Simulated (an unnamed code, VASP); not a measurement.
# The cost of calculations on Na2PdBr4

The system is a crystal of composition Na2PdBr4. A relaxation of cell and atoms at the r²SCAN+rVV10 level (7 atoms, 6×6×4 k mesh) needed 3.4 min in the unnamed code, on 4 threads of an Arm Neoverse V1.

Starting cell: 7 atoms, space group C2/m, edges of 6.604, 6.604 and 7.678 Å, angles of 117.4°, 117.4° and 36.4°, 24.83 Å³ per atom. Relaxation of cell and atoms, computed with the unnamed code. Further output: fields on a grid. Settings: plane waves to 500 eV with PAW; a 6×6×4 k mesh; no spin polarisation. r²SCAN+rVV10 took 3.4 min on 4 threads of an Arm Neoverse V1. Result: relaxed volume 25.89 Å³/atom, no gap.

The cell is the same as at the start above. Single point with forces, stress and fields on a grid, computed with VASP 6.6.1. Settings: plane waves to 500 eV with PAW (Br, Na_pv, Pd); a 6×6×4 k mesh; no spin polarisation; PBEsol. Result: no gap, pressure 0.1 GPa, largest force 0.014 eV/Å.

The r²SCAN+rVV10 run was launched with `dft run input.yaml --threads 4 --pin off --max-ram 4608MiB --backend cpu --events-out ev --progress --plain --runs-dir out`.

Times are wall-clock times, each measured once on a host shared with other jobs, which makes it rough. The unnamed code was a development build of December 2026, and later builds may differ in speed. The results hold for the settings shown, and need not be converged.
